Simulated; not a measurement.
# C6H3BrN2: results and run times by method

C6H3BrN2 (SMILES C#Cc1nccnc1Br) has 12 atoms, and is taken here as neutral and with spin multiplicity 1. A run at the CCSD(T)/def2-SVP level (159 basis functions) needed 2.5 min, on 2 threads of an Arm Neoverse V2. Every run below took under five minutes.

Neighbour distances: C–Br 1.91 Å, C–N 1.32 to 1.35 Å, C–C 1.22 to 1.43 Å, C–H 1.08 to 1.10 Å. Single points, computed with an electronic-structure code. Each run used 2 threads of an Arm Neoverse V2.

| Method | Basis | Energy (hartree) | Correlation energy (hartree) | Wall time | Notes |
| --- | --- | --- | --- | --- | --- |
| MP2 | def2-TZVPP (338 functions) | −2911.88130 | −1.58883 | 34 s | 17 frozen orbitals |
| CCSD(T) | def2-SVP (159 functions) | −2910.99280 | −1.39469 | 2.5 min | 17 frozen orbitals |

No ratio is drawn from the two times, since the runs differ in settings.

Another geometry was used too. Neighbour distances: C–Br 1.90 Å, C–N 1.31 to 1.33 Å, C–C 1.20 to 1.41 Å, C–H 1.05 to 1.08 Å. Single point, computed with an electronic-structure code. Settings: def2-SVP (159 functions); no search from other starts. r²SCAN-D4 took 4.5 s on 2 threads of an Arm Neoverse V2. Result: energy −2913.25263 hartree, HOMO–LUMO gap 3.66 eV.

The CCSD(T)/def2-SVP run was launched with `dft run input.yaml --threads 2 --pin off --max-ram 5220MiB --events-out events.jsonl --progress --plain --runs-dir runs`.

Times are wall-clock times, each measured once on a shared host, where other jobs can slow it. The program was a development build of December 2026, and later builds may differ in speed. Unless noted, its times include a search for a lower state from other starts. The results hold for the settings shown, and need not be converged.
